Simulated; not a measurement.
The cost of calculations on K8CdZn7F24

The system is a supercell of composition K8CdZn7F24. A run at the r²SCAN level (40 atoms, 1×1×1 shifted k mesh) finished in 3.8 s, on one NVIDIA GB300 GPU and 8 threads of an Arm Neoverse V2.

Cell: 40 atoms, edges of 8.105 Å, angles of 90°, 13.31 Å³ per atom. Single point with forces, populations and analysis of states, computed with an electronic-structure code. Settings: plane waves to 500 eV with PAW; a 1×1×1 shifted k mesh; no spin polarisation; symmetry off. r²SCAN took 3.8 s on one NVIDIA GB300 GPU and 8 threads of an Arm Neoverse V2. Result: gap 5.62 eV, largest force 0.063 eV/Å.

Starting cell: 40 atoms, edges of 8.105 Å, angles of 90°, 13.31 Å³ per atom. Its atoms' positions may differ from those above. Relaxation of the atoms, run with an electronic-structure code. Further output: populations. Settings: plane waves to 420 eV with PAW; a 1×1×1 shifted k mesh; no spin polarisation; symmetry off. PBEsol took 7.8 s on one NVIDIA GB300 GPU and 8 threads of an Arm Neoverse V2. Result: gap 4.24 eV.

The r²SCAN run was launched with:
    dft run in.yaml --threads 8 --pin off --max-ram 118750MiB --runs-dir r --events-out ev --progress --plain --backend cuda --devices 0,

Each time is the wall time of a single run on a shared host, where other jobs can slow it. Other jobs may have used the GPU too. The times of the program are those of a development build of December 2026. Gaps lie between the cell's highest filled and lowest empty level on the k mesh. The 1×1×1 mesh is coarse, and a denser one would cost more. Results belong to these settings; their convergence is not shown here.
